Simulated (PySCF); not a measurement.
# How long does B3LYP take for C7H12S?

C7H12S (SMILES C=CC1CCCSC1) has 20 atoms, and is taken here as neutral and with spin multiplicity 1. An NMR calculation at the B3LYP/6-31G* level (140 basis functions) finished in 20 s in PySCF, on 1 thread of an Arm Neoverse V2. Every run below took under a minute.

Neighbour distances: C–S 1.82 Å, C–C 1.32 to 1.54 Å, C–H 1.08 to 1.10 Å. NMR calculation, computed with PySCF 2.14.0 (with in-house routines). Settings: 6-31G* (140 functions); density fitting. B3LYP took 20 s on 1 thread of an Arm Neoverse V2. Result: mean C shielding 132.6 ppm, mean H shielding 29.32 ppm, HOMO–LUMO gap 6.41 eV.

Another geometry was used too. Neighbour distances: C–S 1.81 Å, C–C 1.32 to 1.54 Å, C–H 1.08 to 1.10 Å. Single point, computed with PySCF 2.14.0 (with in-house routines). Settings: cc-pVDZ (176 functions); density fitting. r²SCAN took 37 s on 1 thread of an Arm Neoverse V2. Result: energy −671.96310 hartree, HOMO–LUMO gap 4.69 eV, dipole 1.65 D.

Times are wall-clock times, each measured once on a host shared with other jobs, which makes it rough. The results hold for the settings shown, and need not be converged.
